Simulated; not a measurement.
# TlH at 3 levels of theory: results, times and hardware

The system is a crystal of composition TlH. A run at the HSE06 level (2 atoms, 4×4×4 k mesh) needed 6.5 s, on 4 threads of an Arm Neoverse N1. Every run below took under a minute.

Cell: 2 atoms, space group Pm-3m, edges of 3.313 Å, angles of 90°, 18.18 Å³ per atom. Single points, computed with an electronic-structure code. Settings: no spin polarisation.
- PBE (plane waves to 420 eV with PAW; 6×6×6 mesh; also forces, stress and fields on a grid): 0.53 s on 4 threads of an Arm Neoverse N1; no gap, pressure 1.3 GPa
- r²SCAN (plane waves to 500 eV with PAW; 8×8×8 mesh; also optical spectra): 14 s on 4 threads of an Arm Neoverse V2; no gap
- HSE06 (plane waves to 420 eV with PAW; 4×4×4 mesh; also forces and stress): 6.5 s on 4 threads of an Arm Neoverse N1; no gap, pressure 2.1 GPa

No ratio to PBE is drawn for r²SCAN or HSE06, since the runs differ in hardware or settings.

The HSE06 run was launched with `dft run input.yaml --threads 4 --pin off --max-ram 3686MiB --backend cpu --events-out ev --progress --plain --runs-dir out`.

Times are wall-clock times, each measured once on a shared host, where other jobs can slow it. The times of the program are those of a development build of December 2026. The 4×4×4 mesh is coarse, and a denser one would cost more. Results belong to these settings; their convergence is not shown here.
